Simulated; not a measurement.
# The cost of calculations on GeSiNF

GeSiNF has 4 atoms, and is taken here as neutral and with spin multiplicity 1. A run at the CCSD(T)/def2-TZVPP level (152 basis functions) needed 21 s, on 1 thread of an Intel Xeon Platinum 8488C (Sapphire Rapids). Every run below took under a minute.

Neighbour distances: Ge–N 1.67 Å, Si–F 1.64 Å, Si–N 1.72 Å. Single points, run with an electronic-structure code. Hardware for each run: 1 thread of an Intel Xeon Platinum 8488C (Sapphire Rapids).

| Method | Basis | Energy (hartree) | Correlation energy (hartree) | HOMO–LUMO gap (eV) | Dipole (D) | Wall time | Notes |
| --- | --- | --- | --- | --- | --- | --- | --- |
| PBE0 | def2-TZVPD (174 functions) | −2520.67693 | – | 4.14 | 3.83 | 5.4 s | also forces |
| CCSD(T) | def2-TZVPP (152 functions) | −2519.12491 | −0.80929 | – | – | 21 s | 16 frozen orbitals |

No ratio is drawn from the two times, since the runs differ in settings.

Another geometry was used too. Neighbour distances: Ge–N 1.65 Å, Si–F 1.65 Å, Si–N 1.70 Å. Single point, computed with an electronic-structure code. Settings: def2-SVP (78 functions); no search from other starts. r²SCAN-D4 took 1.2 s on 1 thread of an Intel Xeon Platinum 8488C (Sapphire Rapids). Result: energy −2520.55437 hartree, HOMO–LUMO gap 2.74 eV.

The CCSD(T)/def2-TZVPP run was launched with `dft run input.yaml --threads 1 --pin off --max-ram 2610MiB --events-out events.jsonl --progress --plain --runs-dir runs`.

Each time is the wall time of a single run on a shared host, where other jobs can slow it. The times of the program are those of a development build of December 2026. Unless noted, its times include a search for a lower state from other starts. Results belong to these settings; their convergence is not shown here.
